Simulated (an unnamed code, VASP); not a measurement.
# What PBEsol and HSE06 cost for CaMg15S16

The system is a periodic cell of composition CaMg15S16. A run at the HSE06 level (64 atoms, 1×1×1 k mesh) took 13 min in VASP, with 4 MPI ranks on an AMD EPYC 7R43 (Zen 3).

Cell: 64 atoms, space group Cmmm, edges of 10.428 Å, angles of 90°, 17.72 Å³ per atom. Single points with forces and stress, computed with VASP 6.6.1. Settings: plane waves to 520 eV with PAW (Ca_sv, Mg, S); no spin polarisation.
- PBEsol (1×1×1 shifted mesh; symmetry off; also fields on a grid): 28 min with 1 MPI rank on an AMD EPYC 7R43 (Zen 3); gap 3.32 eV, pressure −0.2 GPa, largest force 0.028 eV/Å
- HSE06 (1×1×1 mesh; PRECFOCK = Fast): 13 min with 4 MPI ranks on an AMD EPYC 7R43 (Zen 3); gap 3.70 eV, pressure 0.7 GPa, largest force 0.103 eV/Å

No cost ratio is given, since the runs differ in hardware and settings. The time of HSE06 includes a first step with PBE, which took 3.2 min. A busy host probably lengthened the runs of PBEsol and HSE06.

The cell is the same as above. Single point with forces, populations and analysis of states, run with the unnamed code. Settings: plane waves to 420 eV with PAW; a 1×1×1 k mesh; no spin polarisation. HSE06 result: gap 3.75 eV, largest force 0.064 eV/Å.

Each step of the HSE06 (VASP) run was launched with `mpirun -np 4 vasp_gam > vasp.out`.

Each time is the wall time of a single run on a shared host, where other jobs can slow it. The unnamed code was a development build of December 2026. Gaps are read on the k mesh, which can miss the band edges. Results belong to these settings; their convergence is not shown here.
